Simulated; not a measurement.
SiF at 11 levels of theory: results, times and hardware

SiF has 2 atoms, and is taken here with a charge of −1 and with spin multiplicity 3, which need not be its ground state. A run at the CCSDT(Q)/aug-cc-pVDZ level (50 basis functions) took 54 s, on 1 thread of an Arm Neoverse V1. Every run below took under a minute.

Neighbour distances: Si–F 1.69 Å. Single points, run with an electronic-structure code. Each one ran with 1 thread of an Arm Neoverse V1.

Method    Basis                       Energy (hartree)  Correlation energy (hartree)  Wall time  Notes
PBE       aug-cc-pVDZ (50 functions)  −389.11940        –                             2.1 s      unrestricted
r²SCAN    aug-cc-pVDZ (50 functions)  −389.29017        –                             2.7 s      unrestricted
HF        aug-cc-pVDZ (50 functions)  −388.39622        –                             0.60 s     unrestricted
B3LYP     aug-cc-pVDZ (50 functions)  −389.37860        –                             1.3 s      unrestricted
PBE0      aug-cc-pVDZ (50 functions)  −389.14233        –                             1.3 s      unrestricted
ωB97M-V   aug-cc-pVDZ (50 functions)  −389.31593        –                             5.5 s      unrestricted
B2PLYP    aug-cc-pVDZ (50 functions)  −389.16827        –                             1.6 s      6 frozen orbitals; unrestricted
RPA@PBE   aug-cc-pVDZ (50 functions)  −388.82282        −0.44891                      3.9 s      6 frozen orbitals; unrestricted
CCSD(T)   aug-cc-pVDZ (50 functions)  −388.70040        −0.30418                      3.1 s      6 frozen orbitals; unrestricted
CCSDT(Q)  aug-cc-pVDZ (50 functions)  −388.70179        −0.30556                      54 s       6 frozen orbitals; unrestricted
full CI   STO-3G (14 functions)       −383.35500        –                             0.09 s     6 frozen orbitals; restricted open-shell

No ratio to PBE/aug-cc-pVDZ is drawn for the higher levels, because of different settings or searches for a lower state. The highest filled level lies above zero in at least one run, where the extra charge is then held only by the finite basis. CCSDT(Q)/aug-cc-pVDZ lies 1.39 millihartree below CCSD(T)/aug-cc-pVDZ.

The CCSDT(Q)/aug-cc-pVDZ run was launched with:
    dft run in.yaml --threads 1 --pin off --events-out ev --progress --plain --max-ram 2393MiB

Times are wall-clock times, each measured once on a host shared with other jobs, which makes it rough. The times of the program are those of a development build of December 2026. Unless noted, its times include a search for a lower state from other starts. Results belong to these settings; their convergence is not shown here.
